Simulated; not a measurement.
# What PBE and CCSD(T) cost for CH3BN

CH3BN has 6 atoms, and is taken here as neutral and with spin multiplicity 2. A run at the CCSD(T)/def2-TZVPP level (135 basis functions) finished in 43 s, on 2 threads of an Arm Neoverse V1. Every run below took under a minute.

Neighbour distances: C–N 1.34 Å, B–C 1.51 Å, N–H 1.00 to 1.01 Å, C–H 1.09 Å. Single points, run with an electronic-structure code. Settings: def2-TZVPP (135 functions); unrestricted. Each run used 2 threads of an Arm Neoverse V1.

| Method | Energy (hartree) | Correlation energy (hartree) | Wall time | Notes |
| --- | --- | --- | --- | --- |
| PBE-D4 | −119.23942 | – | 8.0 s |  |
| r²SCAN-D4 | −119.32669 | – | 18 s |  |
| B3LYP-D4 | −119.41306 | – | 7.0 s |  |
| PBE0-D4 | −119.25106 | – | 10 s |  |
| ωB97M-V | −119.34847 | – | 14 s |  |
| CCSD(T) | −119.13327 | −0.47278 | 43 s | 3 frozen orbitals |

No ratio to PBE-D4 is drawn for the higher levels, because of different settings or searches for a lower state. ⟨S²⟩ of the unrestricted determinant reaches 1.21, against 0.75 for a pure spin state. The T1 diagnostic reaches 0.071, so coupled cluster is less dependable here than usual.

The CCSD(T) run was launched with `dft run in.yaml --threads 2 --pin off --events-out ev --progress --plain --max-ram 4352MiB`.

Times are wall-clock times, each measured once on a shared host, where other jobs can slow it. The times of the program are those of a development build of December 2026. Unless noted, its times include a search for a lower state from other starts. Results belong to these settings; their convergence is not shown here.
